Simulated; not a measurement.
BHOIF: results and run times by method

BHOIF has 5 atoms, and is taken here as neutral and with spin multiplicity 1. A run at the CCSD(T)/def2-TZVPP level (157 basis functions) took 58 s, on 2 threads of an Arm Neoverse V1. Every run below took under a minute.

Neighbour distances: B–F 1.28 Å, B–O 1.21 Å, I–H 1.62 Å. No bond of normal length joins BOF and HI, which come within 2.09 Å. Single points, run with an electronic-structure code. Settings: def2-TZVPP (157 functions); core potential. Each one ran with 2 threads of an Arm Neoverse V1.

Method     Energy (hartree)  Correlation energy (hartree)  HOMO–LUMO gap (eV)  Wall time  Notes
PBE-D4     −498.18042        –                             –                   1.5 s
r²SCAN-D4  −498.42342        –                             –                   2.9 s
B3LYP-D4   −498.51026        –                             –                   2.1 s
PBE0-D4    −498.20393        –                             6.59                1.9 s
ωB97M-V    −498.33153        –                             –                   7.0 s
CCSD(T)    −497.49235        −1.08188                      –                   58 s       7 frozen orbitals

With matching settings and hardware, r²SCAN-D4 took about 2.0 times as long as PBE-D4, ωB97M-V about 4.8 times and CCSD(T) about 40 times.

The CCSD(T) run was launched with:
    dft run in.yaml --threads 2 --pin off --events-out ev --progress --plain --max-ram 4352MiB

Each time is the wall time of a single run on a host shared with other jobs, which makes it rough. The times of the program are those of a development build of December 2026. Unless noted, its times include a search for a lower state from other starts. Results belong to these settings; their convergence is not shown here.
